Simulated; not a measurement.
# The cost of calculations on C3H3F3Se

C3H3F3Se (SMILES FCC(=[Se])C(F)F) has 10 atoms, and is taken here as neutral and with spin multiplicity 1. A run at the CCSD(T)/def2-SVP level (131 basis functions) took 34 s, on 4 threads of an Arm Neoverse V1. Every run below took under a minute.

Neighbour distances: C–Se 1.77 Å, C–F 1.37 Å, C–C 1.50 to 1.52 Å, C–H 1.11 to 1.12 Å. Single points, run with an electronic-structure code. Each one ran with 4 threads of an Arm Neoverse V1.
- MP2 (def2-TZVPP, 276 functions; 15 frozen orbitals): 8.7 s; energy −2815.13633 hartree, correlation energy −1.50062 hartree
- CCSD(T) (def2-SVP, 131 functions; 15 frozen orbitals): 34 s; energy −2814.08186 hartree, correlation energy −1.24874 hartree

No cost ratio is given, since the runs differ in settings.

Another geometry was used too. Neighbour distances: C–Se 1.75 Å, C–F 1.35 to 1.37 Å, C–C 1.50 to 1.51 Å, C–H 1.09 to 1.10 Å. Single point, computed with an electronic-structure code. Settings: def2-SVP (131 functions); no search from other starts. r²SCAN-D4 took 2.0 s on 4 threads of an Arm Neoverse V1. Result: energy −2816.35228 hartree.

The CCSD(T)/def2-SVP run was launched with `dft run input.yaml --threads 4 --pin off --max-ram 7830MiB --events-out events.jsonl --progress --plain --runs-dir runs`.

Each time is the wall time of a single run on a shared host, where other jobs can slow it. The program was a development build of December 2026, and later builds may differ in speed. Unless noted, its times include a search for a lower state from other starts. Results belong to these settings; their convergence is not shown here.
